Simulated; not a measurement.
The cost of calculations on InH2Cl

InH2Cl has 4 atoms, and is taken here with a charge of −1 and with spin multiplicity 2. A run at the CCSD(T)/def2-TZVPD level (120 basis functions) needed 18 s, on 4 threads of an Arm Neoverse V1, building on an earlier run. Every run below took under a minute.

Neighbour distances: In–Cl 2.34 Å, In–H 1.71 Å. Single points, run with an electronic-structure code. Settings: def2-TZVPD (120 functions); unrestricted; core potential. Each one ran with 4 threads of an Arm Neoverse V1.

Method     Energy (hartree)  Correlation energy (hartree)  Wall time  Notes
PBE-D4     −651.40597        –                             1.3 s      no search from other starts; started from an earlier run
r²SCAN-D4  −651.63870        –                             3.0 s      no search from other starts; started from an earlier run
PBE0-D4    −651.44446        –                             1.8 s
CCSD(T)    −650.44808        −0.52861                      18 s       9 frozen orbitals; no search from other starts; started from an earlier run

No ratio to PBE-D4 is drawn for r²SCAN-D4, PBE0-D4 or CCSD(T), because of different settings or a start from an earlier run. The highest filled level lies above zero in at least one run, where the extra charge is then held only by the finite basis.

The CCSD(T) run was launched with:
    dft run in.yaml --threads 4 --pin off --events-out ev --progress --plain --max-ram 3916MiB

Times are wall-clock times, each measured once on a host shared with other jobs, which makes it rough. The times of the program are those of a development build of December 2026. Unless noted, its times include a search for a lower state from other starts. The results hold for the settings shown, and need not be converged.
